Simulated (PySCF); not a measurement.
# The cost of calculations on C3H10P2Si

C3H10P2Si (SMILES P[SiH](P)C1CC1) has 16 atoms, and is taken here as neutral and with spin multiplicity 1. A TDDFT calculation at the PBE0/def2-SVPD level (212 basis functions) needed 37 s in PySCF, on 1 thread of an Arm Neoverse V1. Every run below took under a minute.

Neighbour distances include: Si–P 2.25 to 2.26 Å, Si–C 1.89 Å, C–C 1.49 to 1.50 Å, P–H 1.38 Å. TDDFT calculations with polarisability, run with PySCF 2.14.0 (with in-house routines). Settings: density fitting. Each run used 1 thread of an Arm Neoverse V1.
- B3LYP (6-31G*, 116 functions; 1 singlet; Tamm–Dancoff): 8.1 s; lowest singlet excitation 5.73 eV, HOMO–LUMO gap 6.72 eV
- PBE0 (def2-SVPD, 212 functions; 6 singlets and 2 triplets; also fields on a grid): 37 s; lowest singlet excitation 5.71 eV, HOMO–LUMO gap 7.02 eV

No ratio is drawn from the two times, since the runs differ in settings.

Times are wall-clock times, each measured once on a host shared with other jobs, which makes it rough. Results belong to these settings; their convergence is not shown here.
